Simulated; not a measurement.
# CsCaH3: results and run times by method

The system is a crystal of composition CsCaH3. A relaxation of cell and atoms at the r²SCAN+rVV10 level (10 atoms, 4×4×4 k mesh) finished in 32 s, on 4 threads of an Arm Neoverse V2. Every run below took under a minute.

Starting cell: 10 atoms, space group Pm-3m, edges of 6.423 Å, angles of 60°, 18.73 Å³ per atom. Relaxation of cell and atoms, run with an electronic-structure code. Further output: fields on a grid. Settings: plane waves to 500 eV with PAW; a 4×4×4 k mesh; no spin polarisation. r²SCAN+rVV10 took 32 s on 4 threads of an Arm Neoverse V2. Result: relaxed volume 19.13 Å³/atom, gap 3.57 eV.

Starting cell: 10 atoms, space group R3c, edges of 6.600 Å, angles of 58.7°, 19.74 Å³ per atom. Relaxation of cell and atoms, run with an electronic-structure code. Settings: plane waves to 420 eV with PAW; a 4×4×4 k mesh; no spin polarisation. PBEsol took 9.2 s on 4 threads of an Arm Neoverse V2. Result: relaxed volume 18.73 Å³/atom, gap 2.88 eV.

The r²SCAN+rVV10 run was launched with `dft run input.yaml --threads 4 --pin off --max-ram 4608MiB --backend cpu --events-out ev --progress --plain --runs-dir out`.

Each time is the wall time of a single run on a host shared with other jobs, which makes it rough. The program was a development build of December 2026, and later builds may differ in speed. Gaps are read on the k mesh, which can miss the band edges. Results belong to these settings; their convergence is not shown here.
